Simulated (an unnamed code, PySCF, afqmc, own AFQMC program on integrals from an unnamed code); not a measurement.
What PBE and CCSD(T) cost for BH2O

BH2O has 4 atoms, and is taken here as neutral and with spin multiplicity 2. A run at the CCSD(T)/def2-QZVPP level (174 basis functions) finished in 8.5 s in the unnamed code, on one NVIDIA H100 GPU and 1 thread of an AMD EPYC 7R13 (Zen 3).

Neighbour distances: B–O 1.33 Å, O–H 0.96 Å, B–H 1.20 Å. The geometry need not be a minimum. Single points, run with the unnamed code.

Method          Basis                       Energy (hartree)  Correlation energy (hartree)  Wall time  Hardware                                           Notes
LDA             cc-pVDZ (38 functions)      −100.38696        –                             0.33 s     1 thread, Arm Neoverse V1                          unrestricted
PBE             cc-pVDZ (38 functions)      −101.11040        –                             0.63 s     1 thread, Arm Neoverse V1                          unrestricted
B97M-V          cc-pVDZ (38 functions)      −101.21948        –                             2.3 s      1 thread, Arm Neoverse V1                          unrestricted
r²SCAN          cc-pVDZ (38 functions)      −101.18388        –                             1.4 s      1 thread, Arm Neoverse V1                          unrestricted
HF              cc-pVDZ (38 functions)      −100.69424        –                             0.15 s     1 thread, Arm Neoverse V1                          unrestricted
B3LYP           cc-pVDZ (38 functions)      −101.24259        –                             0.75 s     1 thread, Arm Neoverse V1                          unrestricted
PBE0            cc-pVDZ (38 functions)      −101.11942        –                             0.72 s     1 thread, Arm Neoverse V1                          unrestricted
ωB97M-V         cc-pVDZ (38 functions)      −101.19370        –                             2.9 s      1 thread, Arm Neoverse V1                          unrestricted
B2PLYP          cc-pVDZ (38 functions)      −101.14173        –                             0.87 s     1 thread, Arm Neoverse V1                          2 frozen orbitals; unrestricted
MP2             cc-pVDZ (38 functions)      −100.94849        −0.25426                      0.33 s     1 thread, Arm Neoverse V1                          2 frozen orbitals; unrestricted
RPA@PBE         cc-pVDZ (38 functions)      −101.09464        −0.41681                      0.81 s     1 thread, Arm Neoverse V1                          2 frozen orbitals; unrestricted
SC-NEVPT2(3,3)  cc-pVDZ (38 functions)      −100.94726        –                             0.81 s     1 thread, Arm Neoverse V1                          frozen core; restricted open-shell
CCSD(T)         cc-pVDZ (38 functions)      −100.97213        −0.27789                      2.4 s      1 thread, Arm Neoverse V1                          2 frozen orbitals; unrestricted; also forces
CCSD(T)         def2-QZVPP (174 functions)  −101.10702        −0.36787                      8.5 s      1 × NVIDIA H100 + 1 thread, AMD EPYC 7R13 (Zen 3)  2 frozen orbitals; unrestricted
CCSDT(Q)        cc-pVDZ (38 functions)      −100.97331        −0.27907                      19 s       1 thread, Arm Neoverse V1                          2 frozen orbitals; unrestricted
CCSDTQ          STO-3G (12 functions)       −99.42021         −0.09528                      83 s       1 thread, Arm Neoverse V1                          2 frozen orbitals; restricted open-shell; also forces

No ratio to PBE/cc-pVDZ is drawn for the higher levels, because of different hardware or settings or searches for a lower state. CCSDT(Q)/cc-pVDZ lies 1.18 millihartree below CCSD(T)/cc-pVDZ.

The geometry is the same as above. Single points, computed with afqmc (an in-house AFQMC program). Settings: cc-pVDZ (38 functions); unrestricted; 11 correlated electrons; integrals made beforehand.

Method    Energy (hartree)  Hardware                                            Notes
AFQMC/HF  −100.97748        1 thread, Arm Neoverse V1                           phaseless, with the HF trial state; statistical error 2.62 millihartree
AFQMC/HF  −100.97598        1 × NVIDIA H100 + 2 threads, AMD EPYC 7R13 (Zen 3)  phaseless, with the HF trial state; statistical error 0.99 millihartree

Neighbour distances: B–O 1.33 Å, O–H 0.96 Å, B–H 1.20 Å. Single points, run with the unnamed code. Settings: unrestricted.

Method   Basis                   Energy (hartree)  Wall time  Hardware                   Notes
PBE      cc-pVTZ (88 functions)  −101.14825        3.9 s      1 thread, Arm Neoverse V1
full CI  STO-3G (12 functions)   −99.42018         0.34 s     1 thread, Arm Neoverse V2  2 frozen orbitals

No ratio is drawn from the two times, since the runs differ in hardware and settings.

The geometry is the same as just above. Single points, run with PySCF 2.14.0. Settings: STO-6G (12 functions); unrestricted. Hardware for each run: 1 thread of an Arm Neoverse V1.

Method   Energy (hartree)  Correlation energy (hartree)  Dipole (D)  Notes
PBE      −100.68812        –                             1.97
r²SCAN   −100.77663        –                             1.94
B3LYP    −100.81840        –                             1.89
B2PLYP   −100.66943        –                             –           2 frozen orbitals
MP2      −100.36215        −0.07132                      –           2 frozen orbitals
CISD     −100.37929        −0.08846                      –           2 frozen orbitals
CCSD(T)  −100.38530        −0.09446                      –           2 frozen orbitals
CCSDT    −100.38599        −0.09515                      –           2 frozen orbitals

CCSDT lies 0.69 millihartree below CCSD(T).

The CCSD(T)/def2-QZVPP run was launched with:
    dft run in.yaml --threads 1 --pin off --events-out ev --progress --plain --max-ram 24576MiB --backend cuda --devices 0, --max-vram 18GiB

Each time is the wall time of a single run on a host shared with other jobs, which makes it rough. Other jobs may have used the GPU too. The times of the unnamed code are those of a development build of December 2026. Unless noted, its times include a search for a lower state from other starts. The results hold for the settings shown, and need not be converged.
